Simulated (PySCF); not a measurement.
# How long does G₀W₀@PBE0 take for GaH3Se?

The system is GaH3Se in a periodic box. A run at the G₀W₀@PBE0 level (5 atoms, 1×1×1 k mesh) needed 12 s in PySCF, on 2 threads of an Intel Xeon Platinum 8488C (Sapphire Rapids), building on an earlier run.

Cell: 5 atoms, edges of 13.000, 12.000 and 12.000 Å, angles of 90°. Single points, computed with PySCF 2.14.0. Settings: Gaussian basis def2-svp (all-electron); a 1×1×1 k mesh; no spin polarisation; integrals read from an earlier run. Each run used 2 threads of an Intel Xeon Platinum 8488C (Sapphire Rapids).

| Method | Gap (eV) | Correlation energy (eV/atom) | Wall time | Notes |
| --- | --- | --- | --- | --- |
| RPA@PBE | – | −3.639 | 22 s | 18 frozen bands; time includes a second solve with a finite-size correction |
| G₀W₀@PBE0 | 8.96 | – | 12 s | 18 frozen bands |

No ratio is drawn from the two times, because of a start from an earlier run. The 8.96 eV of G₀W₀@PBE0 is a quasiparticle gap; its starting point has 5.80 eV.

The G₀W₀@PBE0 run was launched with `OMP_NUM_THREADS=2 python -u run.py > log`.

Each time is the wall time of a single run on a shared host, where other jobs can slow it. Gaps lie between the cell's highest filled and lowest empty level on the k mesh. Results belong to these settings; their convergence is not shown here.
